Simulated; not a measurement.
# Si2NH5O: results and run times by method

Si2NH5O (SMILES N[SiH2]O[SiH]) has 9 atoms, and is taken here as neutral and with spin multiplicity 1. A run at the r²SCAN-D4/def2-SVP level (89 basis functions) took 2.7 s, on 2 threads of an Arm Neoverse N1. Every run below took under ten seconds.

Neighbour distances: Si–O 1.62 to 1.63 Å, Si–N 1.72 Å, Si–H 1.46 to 1.50 Å, N–H 1.01 Å. Single points, run with an electronic-structure code. Each run used 2 threads of an Arm Neoverse N1.

| Method | Basis | Energy (hartree) | Wall time | Notes |
| --- | --- | --- | --- | --- |
| r²SCAN-D4 | def2-SVP (89 functions) | −711.59956 | 2.7 s | no search from other starts |
| HF | STO-3G (33 functions) | −701.69663 | 0.22 s |  |

No ratio is drawn from the two times, since the runs differ in settings.

The r²SCAN-D4/def2-SVP run was launched with `dft run input.yaml --threads 2 --pin off --max-ram 4350MiB --events-out events.jsonl --progress --plain --runs-dir runs`.

Each time is the wall time of a single run on a host shared with other jobs, which makes it rough. The program was a development build of December 2026, and later builds may differ in speed. Unless noted, its times include a search for a lower state from other starts. Results belong to these settings; their convergence is not shown here.
